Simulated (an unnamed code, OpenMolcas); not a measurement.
# C3H5Br at 2 levels of theory: results, times and hardware

C3H5Br has 9 atoms, and is taken here with a charge of −1 and with spin multiplicity 2. A run at the BHLYP/cc-pVDZ level (94 basis functions) took 2.3 s in the unnamed code, on 4 threads of an Intel Xeon Platinum 8488C (Sapphire Rapids).

Neighbour distances: C–Br 1.97 Å, C–C 1.32 to 1.48 Å, C–H 1.08 to 1.09 Å. Single point, run with OpenMolcas 26.06. Settings: 3-21G (59 functions); unrestricted; BPBE on 1 thread of an Arm Neoverse V1. Result: energy −2678.33527 hartree.

The highest filled level lies above zero in at least one run, where the extra charge is then held only by the finite basis.

Another geometry was used too. Neighbour distances: C–Br 2.03 Å, C–C 1.44 to 1.46 Å, C–H 1.00 to 1.28 Å. The geometry need not be a minimum. Single point with forces, run with the unnamed code. Settings: cc-pVDZ (94 functions); unrestricted. BHLYP took 2.3 s on 4 threads of an Intel Xeon Platinum 8488C (Sapphire Rapids). Result: energy −2691.24292 hartree.

The BHLYP/cc-pVDZ run was launched with `dft run in.yaml --threads 4 --pin off --events-out ev --progress --plain --max-ram 10444MiB`.

Each time is the wall time of a single run on a shared host, where other jobs can slow it. The unnamed code was a development build of December 2026, and later builds may differ in speed. Unless noted, its times include a search for a lower state from other starts. Results belong to these settings; their convergence is not shown here.
